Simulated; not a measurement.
Al2H4O2F2 at 2 levels of theory: results, times and hardware

Al2H4O2F2 has 10 atoms, and is taken here as neutral and with spin multiplicity 1. A run at the r²SCAN-D4/def2-SVP level (112 basis functions) finished in 2.9 s, on 2 threads of an Arm Neoverse V1. Every run below took under ten seconds.

Neighbour distances include: Al–Al 2.65 Å, Al–F 1.65 Å, Al–O 1.63 to 1.85 Å, Al–H 1.51 to 1.90 Å. Single points, run with an electronic-structure code. Each one ran with 2 threads of an Arm Neoverse V1.

Method     Basis                     Energy (hartree)  HOMO–LUMO gap (eV)  Wall time  Notes
r²SCAN-D4  def2-SVP (112 functions)  −837.06201        7.16                2.9 s      no search from other starts
HF         STO-3G (42 functions)     −824.30346        –                   0.20 s

No cost ratio is given, since the runs differ in settings.

The r²SCAN-D4/def2-SVP run was launched with:
    dft run input.yaml --threads 2 --pin off --max-ram 5220MiB --events-out events.jsonl --progress --plain --runs-dir runs

Each time is the wall time of a single run on a shared host, where other jobs can slow it. The program was a development build of December 2026, and later builds may differ in speed. Unless noted, its times include a search for a lower state from other starts. Results belong to these settings; their convergence is not shown here.
